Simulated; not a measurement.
# How long does r²SCAN take for Tl3Sb?

The system is a crystal of composition Tl3Sb. A run at the r²SCAN-D3(BJ)-ATM level (4 atoms, 6×6×6 k mesh) finished in 3.0 s, on 4 threads of an Arm Neoverse V2. Every run below took under ten seconds.

Cell: 4 atoms, space group Pm-3m, edges of 4.944 Å, angles of 90°, 30.20 Å³ per atom. Single points with forces and stress, computed with an electronic-structure code. Settings: a 6×6×6 k mesh; no spin polarisation. Each one ran with 4 threads of an Arm Neoverse V2.

| Method | Basis | Gap (eV) | Pressure (GPa) | Wall time |
| --- | --- | --- | --- | --- |
| PBE | PAW, 420 eV | none | 0.9 | 1.1 s |
| revPBE-D3(BJ) | PAW, 420 eV | none | −1.4 | 1.2 s |
| r²SCAN-D3(BJ)-ATM | PAW, 500 eV | none | −0.6 | 3.0 s |

No ratio to PBE is drawn for r²SCAN-D3(BJ)-ATM, since the runs differ in settings.

The r²SCAN-D3(BJ)-ATM run was launched with `dft run input.yaml --threads 4 --pin off --max-ram 8192MiB --backend cpu --events-out ev --progress --plain --runs-dir out`.

Times are wall-clock times, each measured once on a shared host, where other jobs can slow it. The times of the program are those of a development build of December 2026. The results hold for the settings shown, and need not be converged.
